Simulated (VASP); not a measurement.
Zn3Se: results and run times by method

The system is a crystal of composition Zn3Se. A run at the r²SCAN level (4 atoms, 12×12×12 k mesh) took 3.7 min in VASP, with 1 MPI rank on an Intel Xeon. Every run below took under five minutes.

Cell: 4 atoms, space group Pm-3m, edges of 4.145 Å, angles of 90°, 17.81 Å³ per atom. Single points, run with VASP 6.6.1. Settings: a 12×12×12 k mesh; no spin polarisation. Each one ran with 1 MPI rank on an Intel Xeon.

Method  Basis                 Gap (eV)  Pressure (GPa)  Wall time
PBE     PAW (Se, Zn), 500 eV  none      0.1             66 s
r²SCAN  PAW (Se, Zn), 550 eV  none      −2.3            3.7 min

No ratio is drawn from the two times, since the runs differ in settings. The time of r²SCAN includes a first step with PBE, which took 58 s.

Each step of the r²SCAN run was launched with:
    mpirun -np 1 vasp_std > vasp.out

Times are wall-clock times, each measured once on a host shared with other jobs, which makes it rough. The results hold for the settings shown, and need not be converged.
